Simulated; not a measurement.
How long does r²SCAN take for InSiH5O?

InSiH5O has 8 atoms, and is taken here as neutral and with spin multiplicity 1. A run at the r²SCAN-D4/def2-SVP level (83 basis functions) finished in 2.2 s, on 1 thread of an Intel Xeon Platinum 8259CL (Cascade Lake).

Neighbour distances: In–O 2.54 Å, Si–O 1.63 Å, Si–H 1.46 Å, O–H 0.98 Å. No bond of normal length joins InSiH4O and H, which come within 1.70 Å. Single points, run with an electronic-structure code. Each run used 1 thread of an Intel Xeon Platinum 8259CL (Cascade Lake).

Method     Basis                    Energy (hartree)  HOMO–LUMO gap (eV)  Wall time  Notes
r²SCAN-D4  def2-SVP (83 functions)  −557.70701        2.98                2.2 s      no search from other starts; core potential
HF         STO-3G (46 functions)    −6045.11487       –                   0.85 s

No cost ratio is given, since the runs differ in settings.

The r²SCAN-D4/def2-SVP run was launched with:
    dft run input.yaml --threads 1 --pin off --max-ram 2610MiB --events-out events.jsonl --progress --plain --runs-dir runs

Each time is the wall time of a single run on a host shared with other jobs, which makes it rough. The program was a development build of December 2026, and later builds may differ in speed. Unless noted, its times include a search for a lower state from other starts. Results belong to these settings; their convergence is not shown here.
